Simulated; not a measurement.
What PBE and PBE0 cost for CsYCdSe3

The system is a crystal of composition CsYCdSe3. A run at the PBE0 level (12 atoms, 4×4×2 k mesh) needed 2.7 min, on 4 threads of an AMD EPYC 9R45 (Zen 5).

Starting cell: 12 atoms, space group Cmcm, edges of 8.189, 8.189 and 11.064 Å, angles of 90°, 90° and 150°, 30.91 Å³ per atom. Relaxations of cell and atoms, computed with an electronic-structure code. Settings: no spin polarisation.

Method  Basis                         k mesh  Relaxed volume (Å³/atom)  Gap (eV)  Wall time  Hardware
PBE     PAW, 420 eV                   8×8×4   32.86                     2.10      11 min     1 thread, Intel Xeon Gold 6455B (Sapphire Rapids)
r²SCAN  PAW (an earlier set), 500 eV  6×6×2   32.05                     2.69      93 s       4 threads, AMD EPYC 9R45 (Zen 5)

No cost ratio is given, since the runs differ in hardware and settings.

Another cell: 12 atoms, space group Cmcm, edges of 8.333, 8.333 and 11.168 Å, angles of 90°, 90° and 150.3°, 32.05 Å³ per atom. Single point with forces, stress, DOS, Bader charges, populations and fields on a grid, computed with an electronic-structure code. Settings: plane waves to 420 eV with PAW (an earlier set); a 4×4×2 k mesh; no spin polarisation. PBE0 took 2.7 min on 4 threads of an AMD EPYC 9R45 (Zen 5). Result: gap 3.77 eV, pressure 0.0 GPa, largest force 0.066 eV/Å.

The PBE0 run was launched with:
    dft run input.yaml --threads 4 --pin off --max-ram 10240MiB --backend cpu --events-out ev --progress --plain --runs-dir out

Times are wall-clock times, each measured once on a host shared with other jobs, which makes it rough. The times of the program are those of a development build of December 2026. Gaps are read on the k mesh, which can miss the band edges. Results belong to these settings; their convergence is not shown here.
